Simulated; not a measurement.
How long does CCSD(T) take for C2H3ClF?

C2H3ClF has 7 atoms, and is taken here with a charge of +1 and with spin multiplicity 1. A run at the CCSD(T)/def2-TZVPP level (177 basis functions) took 39 s, on 2 threads of an Arm Neoverse V2. Every run below took under a minute.

Neighbour distances include: C–Cl 1.82 Å, C–F 1.29 Å, C–C 1.31 Å, Cl–H 1.31 Å. Single points, computed with an electronic-structure code. Settings: def2-TZVPP (177 functions). Each run used 2 threads of an Arm Neoverse V2.

Method     Energy (hartree)  Correlation energy (hartree)  HOMO–LUMO gap (eV)  Wall time  Notes
PBE-D4     −637.37827        –                             –                   1.6 s
r²SCAN-D4  −637.63614        –                             –                   3.2 s
B3LYP-D4   −637.77488        –                             –                   2.1 s
PBE0-D4    −637.41461        –                             7.00                2.1 s
ωB97M-V    −637.66830        –                             –                   6.5 s
CCSD(T)    −636.94112        −0.81795                      –                   39 s       8 frozen orbitals

At the same numerical settings on the same kind of machine, r²SCAN-D4 took about 2.0 times as long as PBE-D4, ωB97M-V about 4.2 times and CCSD(T) about 25 times.

The CCSD(T) run was launched with:
    dft run in.yaml --threads 2 --pin off --events-out ev --progress --plain --max-ram 4352MiB

Each time is the wall time of a single run on a host shared with other jobs, which makes it rough. The times of the program are those of a development build of December 2026. Unless noted, its times include a search for a lower state from other starts. The results hold for the settings shown, and need not be converged.
